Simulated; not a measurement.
# Timings for Si20H29: PBE, HSE06 and more

Si20H29 has 49 atoms, and is taken here with a charge of −1 and with spin multiplicity 3, which need not be its ground state. A run at the HSE06-D4/def2-SVP level (505 basis functions) finished in 19 s, on one NVIDIA H100 GPU and 2 threads of an AMD EPYC 7R13 (Zen 3), building on an earlier run.

Neighbour distances: Si–Si 2.34 to 2.36 Å, Si–H 1.50 to 1.51 Å. Single points, computed with an electronic-structure code. Settings: def2-SVP (505 functions); unrestricted; no search from other starts; density fitting. Each one ran with one NVIDIA H100 GPU and 2 threads of an AMD EPYC 7R13 (Zen 3).
- PBE-D4 (started from an earlier run): 11 s; energy −5802.76904 hartree
- HSE06-D4 (started from an earlier run): 19 s; energy −5803.22330 hartree
- PBE0-D4: 17 s; energy −5803.35749 hartree

No ratio to PBE-D4 is drawn for HSE06-D4 or PBE0-D4, because of different settings or a start from an earlier run. The highest filled level lies above zero in at least one run, where the extra charge is then held only by the finite basis.

The HSE06-D4 run was launched with `dft run in.yaml --threads 2 --pin off --events-out ev --progress --plain --max-ram 22528MiB --backend cuda --devices 0, --max-vram 18GiB`.

Times are wall-clock times, each measured once on a shared host, where other jobs can slow it. Other jobs may have used the GPU too. The times of the program are those of a development build of December 2026. Results belong to these settings; their convergence is not shown here.
